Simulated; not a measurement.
# What PBE and CCSD(T) cost for Na2Cl

Na2Cl has 3 atoms, and is taken here as neutral and with spin multiplicity 4, which need not be its ground state. A run at the CCSD(T)/def2-TZVPP level (106 basis functions) needed 8.0 s, on 4 threads of an Arm Neoverse V1, building on an earlier run. Every run below took under a minute.

No bond of normal length joins Na, Na and Cl, which come within 4.02 Å. Single points, computed with an electronic-structure code. Settings: unrestricted. Each run used 4 threads of an Arm Neoverse V1.

| Method | Basis | Energy (hartree) | Correlation energy (hartree) | Wall time | Notes |
| --- | --- | --- | --- | --- | --- |
| LDA | def2-TZVP (101 functions) | −781.50434 | – | 1.1 s | no search from other starts; started from an earlier run |
| PBE-D4 | def2-TZVP (101 functions) | −784.28827 | – | 2.4 s | no search from other starts; started from an earlier run |
| B97M-V | def2-TZVP (101 functions) | −784.49935 | – | 13 s | no search from other starts; started from an earlier run |
| r²SCAN-D4 | def2-TZVP (101 functions) | −784.60966 | – | 7.0 s | no search from other starts; started from an earlier run |
| HF | STO-3G (27 functions) | −773.87934 | – | 0.10 s | no search from other starts |
| BHLYP-D4 | def2-TZVP (101 functions) | −784.70348 | – | 3.2 s | no search from other starts; started from an earlier run |
| PBE0-D4 | def2-TZVP (101 functions) | −784.35541 | – | 4.5 s | started from an earlier run |
| B2PLYP | def2-TZVP (101 functions) | −784.43343 | – | 3.7 s | 7 frozen orbitals; no search from other starts; started from an earlier run |
| MP2 | def2-TZVP (101 functions) | −783.66187 | −0.48648 | 0.75 s | 7 frozen orbitals; no search from other starts; started from an earlier run |
| RPA@PBE | def2-TZVP (101 functions) | −783.96310 | −0.80596 | 2.5 s | 7 frozen orbitals; no search from other starts; started from an earlier run |
| CCSD(T) | def2-TZVPP (106 functions) | −783.71033 | −0.53490 | 8.0 s | 7 frozen orbitals; no search from other starts; started from an earlier run |

No ratio to PBE-D4/def2-TZVP is drawn for the higher levels, because of different settings or a start from an earlier run.

The CCSD(T)/def2-TZVPP run was launched with `dft run in.yaml --threads 4 --pin off --events-out ev --progress --plain --max-ram 3916MiB`.

Each time is the wall time of a single run on a host shared with other jobs, which makes it rough. The times of the program are those of a development build of December 2026. Unless noted, its times include a search for a lower state from other starts. The results hold for the settings shown, and need not be converged.
